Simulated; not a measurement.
# Timings for Ba2ZnBi2: PBE, PBE0 and more

The system is a crystal of composition Ba2ZnBi2. A run at the PBE0 level (10 atoms, 4×4×4 k mesh) finished in 11 min, on 4 threads of an Intel Xeon Platinum 8375C (Ice Lake).

Starting cell: 10 atoms, space group Ibam, edges of 8.781 Å, angles of 131°, 70.7° and 132.4°, 36.96 Å³ per atom. Relaxations of cell and atoms, run with an electronic-structure code. Settings: no spin polarisation.
- PBE (plane waves to 420 eV with PAW; 8×8×8 mesh): 11 min on 1 thread of a virtual AMD Turin (Zen 5); relaxed volume 38.56 Å³/atom, gap 0.15 eV
- r²SCAN (plane waves to 500 eV with PAW (an earlier set); 4×4×4 mesh): 63 s on 4 threads of an Intel Xeon Platinum 8375C (Ice Lake); relaxed volume 38.05 Å³/atom, gap 0.41 eV

No ratio is drawn from the two times, since the runs differ in hardware and settings.

Another cell: 10 atoms, space group Ibam, edges of 8.871 Å, angles of 131°, 70.6° and 132.5°, 38.05 Å³ per atom. Single point with forces, stress, DOS, Bader charges, populations and fields on a grid, computed with an electronic-structure code. Settings: plane waves to 420 eV with PAW (an earlier set); a 4×4×4 k mesh; no spin polarisation. PBE0 took 11 min on 4 threads of an Intel Xeon Platinum 8375C (Ice Lake). Result: gap 1.12 eV, pressure −0.1 GPa, largest force 0.025 eV/Å.

The PBE0 run was launched with `dft run input.yaml --threads 4 --pin off --max-ram 10240MiB --backend cpu --events-out ev --progress --plain --runs-dir out`.

Each time is the wall time of a single run on a host shared with other jobs, which makes it rough. The times of the program are those of a development build of December 2026. Gaps are read on the k mesh, which can miss the band edges. The results hold for the settings shown, and need not be converged.
